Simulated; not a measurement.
# What PBE and r²SCAN cost for Ba3ZnSe4

The system is a crystal of composition Ba3ZnSe4. A run at the r²SCAN level (8 atoms, 6×6×6 k mesh) finished in 47 s, on 2 threads of an Arm Neoverse V1. Every run below took under a minute.

Cell: 8 atoms, space group I4/mmm, edges of 7.754 Å, angles of 130.3°, 130.3° and 72.9°, 33.10 Å³ per atom. Single points with forces, stress and bands on a path, computed with an electronic-structure code. Settings: a 6×6×6 k mesh; no spin polarisation. Each one ran with 2 threads of an Arm Neoverse V1.
- PBE (plane waves to 420 eV with PAW): 23 s; gap 1.35 eV, pressure 0.5 GPa, largest force 0.109 eV/Å
- r²SCAN (plane waves to 500 eV with PAW): 47 s; gap 1.79 eV, pressure 0.0 GPa, largest force 0.001 eV/Å

No cost ratio is given, since the runs differ in settings.

The r²SCAN run was launched with `dft run input.yaml --threads 2 --pin off --max-ram 3686MiB --backend cpu --events-out ev --progress --plain --runs-dir out`.

Times are wall-clock times, each measured once on a shared host, where other jobs can slow it. The times of the program are those of a development build of December 2026. Gaps are read on the k mesh, which can miss the band edges. The results hold for the settings shown, and need not be converged.
